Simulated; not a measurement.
# The cost of calculations on V2N

The system is a crystal of composition V2N. A relaxation of cell and atoms at the r²SCAN level (9 atoms, 9×9×8 k mesh) took 4.1 min, on 1 thread of an Arm Neoverse V1. Every run below took under ten minutes.

Starting cell: 9 atoms, space group P-31m, edges of 4.887, 4.887 and 4.526 Å, angles of 90°, 90° and 120°, 10.40 Å³ per atom. Relaxations of cell and atoms, computed with an electronic-structure code. Settings: no spin polarisation.
- PBE (plane waves to 420 eV with PAW; 12×12×8 mesh; also fields on a grid): 6.5 min on 1 thread of an Intel Xeon at 2.7 GHz; relaxed volume 10.48 Å³/atom, no gap
- r²SCAN (plane waves to 500 eV with PAW; 9×9×8 mesh): 4.1 min on 1 thread of an Arm Neoverse V1; relaxed volume 10.33 Å³/atom, no gap

No ratio is drawn from the two times, since the runs differ in hardware and settings.

The r²SCAN run was launched with `dft run input.yaml --threads 1 --pin off --max-ram 2560MiB --backend cpu --events-out ev --progress --plain --runs-dir out`.

Times are wall-clock times, each measured once on a shared host, where other jobs can slow it. The times of the program are those of a development build of December 2026. Results belong to these settings; their convergence is not shown here.
